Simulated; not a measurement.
# How long does CCSD(T) take for ZrS3?

ZrS3 has 4 atoms, and is taken here with a charge of −1 and with spin multiplicity 4, which need not be its ground state. A run at the CCSD(T)/def2-SVPD level (115 basis functions) finished in 41 s, on 4 threads of an Arm Neoverse V1, building on an earlier run.

Neighbour distances: Zr–S 2.33 to 2.55 Å. Single points, computed with an electronic-structure code. Settings: unrestricted; no search from other starts. Hardware for each run: 4 threads of an Arm Neoverse V1.

| Method | Basis | Energy (hartree) | Correlation energy (hartree) | Wall time | Notes |
| --- | --- | --- | --- | --- | --- |
| PBE-D4 | def2-TZVPD (178 functions) | −1241.32002 | – | 8.5 s | core potential; started from an earlier run |
| B97M-V | def2-TZVPD (178 functions) | −1241.50798 | – | 40 s | core potential; started from an earlier run |
| r²SCAN-D4 | def2-TZVPD (178 functions) | −1241.75392 | – | 21 s | core potential; started from an earlier run |
| HF | STO-3G (54 functions) | −4682.78470 | – | 1.1 s |  |
| B3LYP-D4 | def2-TZVPD (178 functions) | −1241.88196 | – | 14 s | core potential; started from an earlier run |
| HSE06-D4 | def2-TZVPD (178 functions) | −1241.35489 | – | 12 s | core potential; started from an earlier run |
| PBE0-D4 | def2-TZVPD (178 functions) | −1241.37711 | – | 13 s | core potential; started from an earlier run |
| B2PLYP | def2-TZVPD (178 functions) | −1241.32452 | – | 27 s | 15 frozen orbitals; core potential; started from an earlier run |
| MP2 | def2-TZVPD (178 functions) | −1240.06624 | −0.75407 | 5.5 s | 15 frozen orbitals; core potential; started from an earlier run |
| RPA@PBE | def2-TZVPD (178 functions) | −1240.50022 | −1.28129 | 8.5 s | 15 frozen orbitals; core potential; started from an earlier run |
| CCSD(T) | def2-SVPD (115 functions) | −1239.59219 | −0.68067 | 41 s | 15 frozen orbitals; core potential; started from an earlier run |

No ratio to PBE-D4/def2-TZVPD is drawn for the higher levels, because of different settings or a start from an earlier run. The highest filled level lies above zero in at least one run, where the extra charge is then held only by the finite basis. ⟨S²⟩ of the unrestricted determinant reaches 3.97, against 3.75 for a pure spin state. The T1 diagnostic reaches 0.052, so coupled cluster is less dependable here than usual.

The CCSD(T)/def2-SVPD run was launched with `dft run in.yaml --threads 4 --pin off --events-out ev --progress --plain --max-ram 3916MiB`.

Each time is the wall time of a single run on a shared host, where other jobs can slow it. The program was a development build of December 2026, and later builds may differ in speed. The results hold for the settings shown, and need not be converged.
